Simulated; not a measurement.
GeSiH2F2 at 2 levels of theory: results, times and hardware

GeSiH2F2 (SMILES [F][Ge]([F])=[SiH2]) has 6 atoms, and is taken here as neutral and with spin multiplicity 1. A run at the r²SCAN-D4/def2-SVP level (88 basis functions) needed 1.4 s, on 2 threads of an Intel Xeon Platinum 8488C (Sapphire Rapids). Every run below took under ten seconds.

Neighbour distances: Ge–Si 2.64 Å, Ge–F 1.87 to 1.88 Å, Si–H 1.48 Å. Single points, computed with an electronic-structure code. Each one ran with 2 threads of an Intel Xeon Platinum 8488C (Sapphire Rapids).

Method     Basis                    Energy (hartree)  HOMO–LUMO gap (eV)  Wall time  Notes
r²SCAN-D4  def2-SVP (88 functions)  −2566.75492       2.19                1.4 s      no search from other starts
HF         STO-3G (39 functions)    −2534.47662       –                   0.18 s

No ratio is drawn from the two times, since the runs differ in settings.

The r²SCAN-D4/def2-SVP run was launched with:
    dft run input.yaml --threads 2 --pin off --max-ram 4350MiB --events-out events.jsonl --progress --plain --runs-dir runs

Each time is the wall time of a single run on a host shared with other jobs, which makes it rough. The times of the program are those of a development build of December 2026. Unless noted, its times include a search for a lower state from other starts. The results hold for the settings shown, and need not be converged.
